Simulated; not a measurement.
# What PBE and CCSD(T) cost for AlBH3Br

AlBH3Br (SMILES [AlH2][BH]Br) has 6 atoms, and is taken here as neutral and with spin multiplicity 1. A run at the CCSD(T)/def2-TZVPP level (163 basis functions) finished in 41 s, on 2 threads of an Arm Neoverse V1. Every run below took under a minute.

Neighbour distances: B–Br 1.92 Å, Al–B 2.12 Å, Al–H 1.59 Å, B–H 1.19 Å. Single points, computed with an electronic-structure code. Settings: def2-TZVPP (163 functions). Hardware for each run: 2 threads of an Arm Neoverse V1.
- PBE-D4: 2.2 s; energy −2842.66258 hartree
- r²SCAN-D4: 4.8 s; energy −2843.17074 hartree
- B3LYP-D4: 3.6 s; energy −2843.30151 hartree
- PBE0-D4: 3.6 s; energy −2842.78436 hartree, HOMO–LUMO gap 4.93 eV
- ωB97M-V: 11 s; energy −2843.05076 hartree
- CCSD(T) (15 frozen orbitals): 41 s; energy −2841.27462 hartree, correlation energy −0.50313 hartree

At the same numerical settings on the same kind of machine, r²SCAN-D4 took about 2.1 times as long as PBE-D4, ωB97M-V about 4.9 times and CCSD(T) about 18 times.

The CCSD(T) run was launched with `dft run in.yaml --threads 2 --pin off --events-out ev --progress --plain --max-ram 4352MiB`.

Times are wall-clock times, each measured once on a host shared with other jobs, which makes it rough. The program was a development build of December 2026, and later builds may differ in speed. Unless noted, its times include a search for a lower state from other starts. The results hold for the settings shown, and need not be converged.
